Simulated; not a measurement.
# CH4BO at 6 levels of theory: results, times and hardware

CH4BO has 7 atoms, and is taken here with a charge of −1 and with spin multiplicity 1. A run at the CCSD(T)/def2-TZVPPD level (182 basis functions) needed 35 s, on 2 threads of an Arm Neoverse V2.

Neighbour distances include: C–O 1.59 Å, B–O 1.45 Å, O–H 0.95 Å, C–H 1.10 Å. Single points, computed with an electronic-structure code. Settings: def2-TZVPPD (182 functions). Hardware for each run: 2 threads of an Arm Neoverse V2.
- PBE-D4: 1.7 s; energy −140.30662 hartree
- r²SCAN-D4: 3.7 s; energy −140.39708 hartree
- B3LYP-D4: 2.1 s; energy −140.50324 hartree
- PBE0-D4: 1.9 s; energy −140.31178 hartree, HOMO–LUMO gap 3.36 eV
- ωB97M-V: 7.5 s; energy −140.42289 hartree
- CCSD(T) (3 frozen orbitals): 35 s; energy −140.19888 hartree, correlation energy −0.58424 hartree

On like hardware and at like settings, r²SCAN-D4 took about 2.2 times as long as PBE-D4, ωB97M-V about 4.4 times and CCSD(T) about 21 times. The highest filled level lies above zero in at least one run, where the extra charge is then held only by the finite basis.

The CCSD(T) run was launched with `dft run in.yaml --threads 2 --pin off --events-out ev --progress --plain --max-ram 4352MiB`.

Each time is the wall time of a single run on a shared host, where other jobs can slow it. The times of the program are those of a development build of December 2026. Unless noted, its times include a search for a lower state from other starts. The results hold for the settings shown, and need not be converged.
